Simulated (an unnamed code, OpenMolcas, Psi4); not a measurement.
# SiOClF2 at 14 levels of theory: results, times and hardware

SiOClF2 (SMILES [O][Si](F)(F)Cl) has 5 atoms, and is taken here as neutral and with spin multiplicity 4, which need not be its ground state. A run at the CCSD(T)/def2-SVP level (78 basis functions) took 49 s in the unnamed code, on 1 thread of an Intel Xeon 6975P-C (Granite Rapids).

Neighbour distances: Si–Cl 2.01 Å, Si–F 1.57 Å, Si–O 1.64 Å. Single points, run with the unnamed code. Settings: def2-SVP (78 functions); unrestricted. Hardware for each run: 1 thread of an Intel Xeon 6975P-C (Granite Rapids).

| Method | Energy (hartree) | Correlation energy (hartree) | Wall time | Notes |
| --- | --- | --- | --- | --- |
| BLYP | −1023.94633 | – | 11 s |  |
| PBE | −1023.37370 | – | 9.0 s |  |
| r²SCAN | −1023.78798 | – | 20 s |  |
| HF | −1021.53343 | – | 13 s |  |
| B3LYP | −1023.98344 | – | 11 s |  |
| HSE06 | −1023.38890 | – | 11 s |  |
| PBE0 | −1023.41282 | – | 12 s |  |
| B2PLYP | −1023.46237 | – | 27 s | 13 frozen orbitals |
| MP2 | −1022.23478 | −0.70135 | 11 s | 13 frozen orbitals |
| RPA@PBE | −1022.60886 | −1.21436 | 14 s | 13 frozen orbitals |
| CCSD(T) | −1022.29126 | −0.75783 | 49 s | 13 frozen orbitals |

No ratio to PBE is drawn for the higher levels, because of different settings or searches for a lower state. MP2 gives 93 % of the correlation energy of CCSD(T).

The geometry is the same as above. Single points, run with Psi4 1.11. Settings: def2-SVP (78 functions); unrestricted.

| Method | Energy (hartree) | Correlation energy (hartree) | Dipole (D) | Notes |
| --- | --- | --- | --- | --- |
| PBE | −1023.37370 | – | 1.91 | also forces |
| TPSS | −1024.02663 | – | 1.83 | also forces |
| HF | −1021.53343 | – | 3.40 | also forces |
| HSE06 | −1023.47299 | – | 2.20 | also forces |
| DSD-PBEP86 | −1022.84045 | – | – | 13 frozen orbitals; density fitting for correlation |
| MP2 | −1022.23478 | −0.70135 | – | 13 frozen orbitals |
| MP3 | −1022.25517 | −0.72174 | – | 13 frozen orbitals |
| CCSD(T) | −1022.29126 | −0.75783 | – | 13 frozen orbitals |

MP2 gives 93 % of the correlation energy of CCSD(T). The T1 diagnostic reaches 0.062, so coupled cluster is less dependable here than usual.

The geometry is the same as above. Single points, run with OpenMolcas 26.06. Settings: def2-SVP (78 functions). Each run used 1 thread of an AMD EPYC 7R43 (Zen 3).

| Method | Energy (hartree) | Dipole (D) | Notes |
| --- | --- | --- | --- |
| PBE | −1023.37370 | 1.91 | unrestricted |
| r²SCAN | −1023.78802 | 1.95 | unrestricted |
| HF | −1021.53343 | 3.40 | unrestricted |
| B3LYP | −1023.98344 | 2.26 | unrestricted |
| CCSD(T) | −1022.29113 | – | 13 frozen orbitals; restricted open-shell |

The CCSD(T) (unnamed code) run was launched with `dft run in.yaml --threads 1 --pin off --max-ram 3480MiB --events-out events.jsonl --progress --plain --runs-dir runs`.

Times are wall-clock times, each measured once on a host shared with other jobs, which makes it rough. The unnamed code was a development build of December 2026, and later builds may differ in speed. Unless noted, its times include a search for a lower state from other starts. Results belong to these settings; their convergence is not shown here.
